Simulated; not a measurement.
# How long does CCSD(T) take for CH2ClN?

CH2ClN has 5 atoms, and is taken here with a charge of +1 and with spin multiplicity 2. A run at the CCSD(T)/def2-TZVPP level (132 basis functions) finished in 44 s, on 2 threads of an Arm Neoverse V1.

Neighbour distances: C–Cl 1.73 Å, C–N 1.25 Å, N–H 1.02 Å, C–H 1.09 Å. Single points, run with an electronic-structure code. Settings: unrestricted. Hardware for each run: 2 threads of an Arm Neoverse V1.

| Method | Basis | Energy (hartree) | Correlation energy (hartree) | Wall time | Notes |
| --- | --- | --- | --- | --- | --- |
| PBE-D4 | def2-TZVPP (132 functions) | −553.59647 | – | 12 s |  |
| r²SCAN-D4 | def2-TZVPP (132 functions) | −553.80589 | – | 17 s |  |
| B3LYP-D4 | def2-TZVPP (132 functions) | −553.90510 | – | 9.0 s |  |
| PBE0-D4 | def2-TZVPP (132 functions) | −553.62569 | – | 7.0 s |  |
| ωB97M-V | def2-TZVPP (132 functions) | −553.82316 | – | 21 s |  |
| B2PLYP | def2-TZVPP (132 functions) | −553.67649 | – | 10 s | 7 frozen orbitals |
| MP2 | def2-QZVPP (244 functions) | −553.19517 | −0.53294 | 32 s | 7 frozen orbitals |
| CCSD(T) | def2-TZVPP (132 functions) | −553.20272 | −0.55740 | 44 s | 7 frozen orbitals |

No ratio to PBE-D4/def2-TZVPP is drawn for the higher levels, because of different settings or searches for a lower state.

The CCSD(T)/def2-TZVPP run was launched with `dft run in.yaml --threads 2 --pin off --events-out ev --progress --plain --max-ram 4352MiB`.

Times are wall-clock times, each measured once on a host shared with other jobs, which makes it rough. The times of the program are those of a development build of December 2026. Unless noted, its times include a search for a lower state from other starts. Results belong to these settings; their convergence is not shown here.
